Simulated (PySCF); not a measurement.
# C5H12GeO2 at 2 levels of theory: results, times and hardware

C5H12GeO2 (SMILES C[CH](C)[GeH]1[O]CC[O]1) has 20 atoms, and is taken here as neutral and with spin multiplicity 1. An NMR calculation at the PBE0/pcSseg-1 level (220 basis functions) needed 39 s in PySCF, on 1 thread of an Intel Xeon Platinum 8581C (Emerald Rapids). Every run below took under a minute.

Neighbour distances include: Ge–O 1.80 Å, Ge–C 1.95 Å, C–O 1.41 Å, C–C 1.53 Å. NMR calculations, run with PySCF 2.14.0 (with in-house routines). Settings: pcSseg-1 (220 functions); density fitting. Each one ran with 1 thread of an Intel Xeon Platinum 8581C (Emerald Rapids).

| Method | Mean C shielding (ppm) | Mean H shielding (ppm) | HOMO–LUMO gap (eV) | Wall time | Notes |
| --- | --- | --- | --- | --- | --- |
| KT3 | 141.9 | 28.87 | 5.75 | 48 s |  |
| PBE0 | 145.2 | 28.86 | 8.11 | 39 s | also field gradients |

No cost ratio is given, since the runs differ in settings.

Times are wall-clock times, each measured once on a shared host, where other jobs can slow it. The results hold for the settings shown, and need not be converged.
